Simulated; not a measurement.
# LuLaO3 at 2 levels of theory: results, times and hardware

The system is a crystal of composition LuLaO3. A run at the r²SCAN level (10 atoms, 6×6×6 k mesh) finished in 51 s, on 1 thread of an Intel Xeon at 2.7 GHz.

Starting cell: 10 atoms, space group R-3, edges of 6.116 Å, angles of 60°, 16.19 Å³ per atom. Relaxation of cell and atoms, computed with an electronic-structure code. Settings: plane waves to 420 eV with PAW; a 3×3×3 k mesh; no spin polarisation. PBE took 47 s on 1 thread of an Intel Xeon at 2.7 GHz. Result: relaxed volume 15.84 Å³/atom, gap 3.95 eV.

Another cell: 10 atoms, space group R-3, edges of 6.223 Å, angles of 56.8°, 15.79 Å³ per atom. Single point with forces and stress, computed with an electronic-structure code. Settings: plane waves to 500 eV with PAW; a 6×6×6 k mesh; no spin polarisation. r²SCAN took 51 s on 1 thread of an Intel Xeon at 2.7 GHz. Result: gap 4.34 eV, pressure −2.4 GPa, largest force 0.163 eV/Å.

The r²SCAN run was launched with `dft run input.yaml --threads 1 --pin off --max-ram 2560MiB --backend cpu --events-out ev --progress --plain --runs-dir out`.

Times are wall-clock times, each measured once on a shared host, where other jobs can slow it. The times of the program are those of a development build of December 2026. Gaps are read on the k mesh, which can miss the band edges. Results belong to these settings; their convergence is not shown here.
